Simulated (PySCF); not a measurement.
# How long does PBE0 take for C7H8FN?

C7H8FN (SMILES [H]N=C1CC(F)C(C#C)C1) has 17 atoms, and is taken here as neutral and with spin multiplicity 1. A TDDFT calculation at the PBE0/def2-SVPD level (247 basis functions) took 39 s in PySCF, on 1 thread of an Arm Neoverse V1. Every run below took under a minute.

Neighbour distances include: C–F 1.38 Å, C–N 1.25 Å, C–C 1.20 to 1.54 Å, N–H 1.02 Å. TDDFT calculations with polarisability, computed with PySCF 2.14.0 (with in-house routines). Settings: density fitting. Each one ran with 1 thread of an Arm Neoverse V1.

| Method | Basis | Lowest singlet excitation (eV) | HOMO–LUMO gap (eV) | Wall time | Notes |
| --- | --- | --- | --- | --- | --- |
| CAM-B3LYP | 6-31G (97 functions) | 5.15 | 9.57 | 17 s | 6 singlets and 5 triplets |
| PBE0 | def2-SVPD (247 functions) | 5.09 | 6.94 | 39 s | 3 singlets |

No cost ratio is given, since the runs differ in settings.

Each time is the wall time of a single run on a shared host, where other jobs can slow it. Results belong to these settings; their convergence is not shown here.
